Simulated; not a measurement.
# What HF and r²SCAN cost for Ga2SiNH2Cl

Ga2SiNH2Cl has 7 atoms, and is taken here as neutral and with spin multiplicity 1. A run at the r²SCAN-D4/def2-SVP level (124 basis functions) finished in 1.7 s, on 2 threads of an Intel Xeon 6975P-C (Granite Rapids). Every run below took under ten seconds.

Neighbour distances include: Ga–Cl 2.49 Å, Ga–N 1.93 to 2.17 Å, Si–Cl 2.23 Å, Si–N 1.67 Å. Single points, computed with an electronic-structure code. Each one ran with 2 threads of an Intel Xeon 6975P-C (Granite Rapids).
- r²SCAN-D4 (def2-SVP, 124 functions; no search from other starts): 1.7 s; energy −4654.59050 hartree, HOMO–LUMO gap 3.66 eV
- HF (STO-3G, 61 functions): 2.3 s; energy −4596.84804 hartree

No cost ratio is given, since the runs differ in settings.

The r²SCAN-D4/def2-SVP run was launched with `dft run input.yaml --threads 2 --pin off --max-ram 4350MiB --events-out events.jsonl --progress --plain --runs-dir runs`.

Each time is the wall time of a single run on a shared host, where other jobs can slow it. The times of the program are those of a development build of December 2026. Unless noted, its times include a search for a lower state from other starts. The results hold for the settings shown, and need not be converged.
